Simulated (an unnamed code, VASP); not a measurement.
# The cost of calculations on CaAg2Te2

The system is a crystal of composition CaAg2Te2. A relaxation of cell and atoms at the r²SCAN+rVV10 level (5 atoms, 6×6×6 k mesh) finished in 69 min in VASP, with 1 MPI rank on an Intel Xeon.

Starting cell: 5 atoms, space group I4/mmm, edges of 5.868 Å, angles of 124.9°, 124.9° and 81.7°, 26.15 Å³ per atom. Relaxation of cell and atoms, run with VASP 6.6.1. Settings: plane waves to 550 eV with PAW (Ag, Ca_sv, Te); a 6×6×6 k mesh; no spin polarisation. r²SCAN+rVV10 took 69 min with 1 MPI rank on an Intel Xeon. Result: relaxed volume 27.07 Å³/atom, no gap.

The time of r²SCAN+rVV10 includes a first relaxation with PBE, which took 9.6 min.

Starting cell: 5 atoms, space group I4/mmm, edges of 7.009 Å, angles of 138.4°, 138.4° and 60.3°, 30.07 Å³ per atom. Relaxation of cell and atoms, run with the unnamed code. Settings: plane waves to 420 eV with PAW; a 6×6×6 k mesh; no spin polarisation; PBEsol. Result: relaxed volume 26.15 Å³/atom, no gap.

Each step of the r²SCAN+rVV10 run was launched with `mpirun -np 1 vasp_std > vasp.out`.

Each time is the wall time of a single run on a shared host, where other jobs can slow it. The results hold for the settings shown, and need not be converged.
